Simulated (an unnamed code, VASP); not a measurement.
# NaCu3O2: results and run times by method

The system is a crystal of composition NaCu3O2. A relaxation of cell and atoms at the r²SCAN+rVV10 level (6 atoms, 6×6×6 k mesh) needed 2.2 h in VASP, with 1 MPI rank on an AMD EPYC (Zen 5).

Starting cell: 6 atoms, space group P-3m1, edges of 5.022, 5.022 and 4.231 Å, angles of 90°, 90° and 120°, 15.40 Å³ per atom. Relaxation of cell and atoms, computed with VASP 6.6.1. Settings: plane waves to 660 eV with PAW (Cu, Na_pv, O); a 6×6×6 k mesh; no spin polarisation. r²SCAN+rVV10 took 2.2 h with 1 MPI rank on an AMD EPYC (Zen 5). Result: relaxed volume 14.51 Å³/atom, gap 1.24 eV.

The time of r²SCAN+rVV10 includes a first relaxation with PBE, which took 25 min.

Starting cell: 6 atoms, space group P-3m1, edges of 4.389, 4.389 and 4.740 Å, angles of 90°, 90° and 120°, 13.18 Å³ per atom. Relaxation of cell and atoms, computed with the unnamed code. Further output: fields on a grid. Settings: plane waves to 420 eV with PAW; a 6×6×4 k mesh; no spin polarisation; PBEsol. Result: relaxed volume 15.40 Å³/atom, gap 1.07 eV.

Each step of the r²SCAN+rVV10 run was launched with `mpirun -np 1 vasp_std > vasp.out`.

Times are wall-clock times, each measured once on a shared host, where other jobs can slow it. The unnamed code was a development build of December 2026. Gaps are read on the k mesh, which can miss the band edges. Results belong to these settings; their convergence is not shown here.
